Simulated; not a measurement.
# How long does CCSD(T) take for CH8AlNSi?

CH8AlNSi (SMILES [CH3][Al]([NH2])[SiH3]) has 12 atoms, and is taken here as neutral and with spin multiplicity 1. A run at the CCSD(T)/def2-TZVPP level (258 basis functions) finished in 93 s, on 4 threads of an Arm Neoverse V1. Every run below took under five minutes.

Neighbour distances include: Al–Si 2.46 Å, Al–N 1.77 Å, Al–C 1.95 Å, Si–H 1.49 Å. Single points, computed with an electronic-structure code. Each one ran with 4 threads of an Arm Neoverse V1.

| Method | Basis | Energy (hartree) | Correlation energy (hartree) | HOMO–LUMO gap (eV) | Wall time | Notes |
| --- | --- | --- | --- | --- | --- | --- |
| BLYP-D4 | def2-TZVPP (258 functions) | −629.65759 | – | 4.65 | 1.9 s |  |
| revPBE-D4 | def2-TZVPP (258 functions) | −629.56907 | – | 4.67 | 1.9 s |  |
| B97M-V | def2-TZVPP (258 functions) | −629.55221 | – | 4.99 | 8.0 s |  |
| r²SCAN | def2-TZVPP (258 functions) | −629.57956 | – | – | 3.3 s | density fitting |
| HSE06-D4 | def2-TZVPP (258 functions) | −629.32418 | – | 5.73 | 2.9 s |  |
| LC-ωPBE | def2-TZVPP (258 functions) | −629.46289 | – | 11.12 | 2.5 s |  |
| PBE0-D4 | def2-TZVPP (258 functions) | −629.34335 | – | 6.50 | 2.7 s |  |
| PBE-QIDH | def2-TZVPP (258 functions) | −629.15031 | – | – | 4.8 s | 12 frozen orbitals |
| MP2 | def2-QZVPP (494 functions) | −628.59409 | −0.64666 | – | 19 s | 12 frozen orbitals |
| RPA@PBE | def2-TZVPP (258 functions) | −628.95275 | −1.07565 | – | 5.5 s | 12 frozen orbitals |
| CCSD(T) | def2-TZVPP (258 functions) | −628.60965 | −0.68323 | – | 93 s | 12 frozen orbitals |

With matching settings and hardware, PBE-QIDH/def2-TZVPP took about 2.4 times as long as BLYP-D4/def2-TZVPP, RPA@PBE/def2-TZVPP about 2.8 times and CCSD(T)/def2-TZVPP about 47 times. No ratio to BLYP-D4/def2-TZVPP is drawn for r²SCAN/def2-TZVPP or MP2/def2-QZVPP, since the runs differ in settings.

The CCSD(T)/def2-TZVPP run was launched with `dft run in.yaml --threads 4 --pin off --events-out ev --progress --plain --max-ram 10444MiB`.

Each time is the wall time of a single run on a shared host, where other jobs can slow it. The program was a development build of December 2026, and later builds may differ in speed. Unless noted, its times include a search for a lower state from other starts. The results hold for the settings shown, and need not be converged.
